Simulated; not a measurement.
CrF6 at 9 levels of theory: results, times and hardware

CrF6 has 7 atoms, and is taken here with a charge of −3 and with spin multiplicity 4, which need not be its ground state. A run at the RPA@PBE/def2-TZVPD level (288 basis functions) took 46 s, on 4 threads of an Intel Xeon at 2.7 GHz, building on an earlier run.

Neighbour distances: Cr–F 2.00 Å. Single points, computed with an electronic-structure code. Settings: unrestricted; no search from other starts; started from an earlier run. Each one ran with 4 threads of an Intel Xeon at 2.7 GHz.

Method     Basis                       Energy (hartree)  Correlation energy (hartree)  Wall time  Notes
PBE-D4     def2-TZVPD (288 functions)  −1643.03941       –                             27 s       also forces
B97M-V     def2-TZVPD (288 functions)  −1643.34916       –                             25 s
r²SCAN-D4  def2-TZVPD (288 functions)  −1643.56448       –                             14 s
HF         6-31G (81 functions)        −1639.68046       –                             3.1 s
PBE0-D4    def2-TZVPD (288 functions)  −1643.02318       –                             34 s
ωB97M-V    def2-TZVPD (288 functions)  −1643.60803       –                             50 s
ωB97X-V    def2-TZVPD (288 functions)  −1643.46881       –                             44 s
MP2        def2-TZVPD (288 functions)  −1642.11831       −1.96384                      22 s       11 frozen orbitals
RPA@PBE    def2-TZVPD (288 functions)  −1642.94715       −2.99405                      46 s       11 frozen orbitals

No ratio to PBE-D4/def2-TZVPD is drawn for the higher levels, since the runs differ in settings. The highest filled level lies above zero in at least one run, where the extra charge is then held only by the finite basis.

The RPA@PBE/def2-TZVPD run was launched with:
    dft run in.yaml --threads 4 --pin off --events-out ev --progress --plain --max-ram 8704MiB

Each time is the wall time of a single run on a shared host, where other jobs can slow it. The times of the program are those of a development build of December 2026. Results belong to these settings; their convergence is not shown here.
